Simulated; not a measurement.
# Timings for Sn24H30: PBE, PBE0 and more

Sn24H30 has 54 atoms, and is taken here with a charge of +1 and with spin multiplicity 2. A run at the PBE0-D4/def2-TZVP level (1380 basis functions) finished in 2.1 min, on one NVIDIA H100 GPU and 11 threads of an AMD EPYC 7R13 (Zen 3).

Neighbour distances: Sn–Sn 2.82 to 2.84 Å, Sn–H 1.74 to 1.75 Å. Single points, computed with an electronic-structure code. Settings: def2-TZVP (1380 functions); unrestricted; no search from other starts; density fitting; core potential. Hardware for each run: one NVIDIA H100 GPU and 11 threads of an AMD EPYC 7R13 (Zen 3).
- PBE-D4 (started from an earlier run): 37 s; energy −5161.67692 hartree
- PBE0-D4: 2.1 min; energy −5161.92706 hartree
- r²SCANh-D4 (started from an earlier run): 2.1 min; energy −5163.37690 hartree

No ratio to PBE-D4 is drawn for PBE0-D4 or r²SCANh-D4, because of different settings or a start from an earlier run.

The PBE0-D4 run was launched with `dft run in.yaml --threads 11 --pin off --events-out ev --progress --plain --max-ram 174080MiB --backend cuda --devices 0, --max-vram 75GiB`.

Times are wall-clock times, each measured once on a host shared with other jobs, which makes it rough. The program was a development build of December 2026, and later builds may differ in speed. Results belong to these settings; their convergence is not shown here.
